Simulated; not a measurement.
# Pd2H4: results and run times by method

Pd2H4 has 6 atoms, and is taken here as neutral and with spin multiplicity 5, which need not be its ground state. A run at the RPA@PBE/def2-TZVP level (104 basis functions) needed 3.8 s, on 4 threads of an Arm Neoverse V1, building on an earlier run.

Neighbour distances: Pd–Pd 2.77 Å, Pd–H 1.75 to 1.90 Å. Single points, computed with an electronic-structure code. Settings: unrestricted; no search from other starts. Each run used 4 threads of an Arm Neoverse V1.

| Method | Basis | Energy (hartree) | Correlation energy (hartree) | Wall time | Notes |
| --- | --- | --- | --- | --- | --- |
| PBE-D4 | def2-TZVP (104 functions) | −258.08522 | – | 2.5 s | core potential; started from an earlier run |
| r²SCAN-D4 | def2-TZVP (104 functions) | −258.14147 | – | 6.0 s | core potential; started from an earlier run |
| HF | STO-3G (58 functions) | −9780.86936 | – | 3.2 s |  |
| HSE06-D4 | def2-TZVP (104 functions) | −258.01878 | – | 6.0 s | core potential; started from an earlier run |
| r²SCAN0-D4 | def2-TZVP (104 functions) | −258.04214 | – | 13 s | core potential; started from an earlier run |
| r²SCANh-D4 | def2-TZVP (104 functions) | −258.10051 | – | 12 s | core potential; started from an earlier run |
| RPA@PBE | def2-TZVP (104 functions) | −257.58557 | −1.44155 | 3.8 s | no frozen orbitals; core potential; started from an earlier run |

No ratio to PBE-D4/def2-TZVP is drawn for the higher levels, because of a start from an earlier run. ⟨S²⟩ of the unrestricted determinant reaches 6.32, against 6.00 for a pure spin state.

The RPA@PBE/def2-TZVP run was launched with `dft run in.yaml --threads 4 --pin off --events-out ev --progress --plain --max-ram 3916MiB`.

Each time is the wall time of a single run on a shared host, where other jobs can slow it. The times of the program are those of a development build of December 2026. The results hold for the settings shown, and need not be converged.
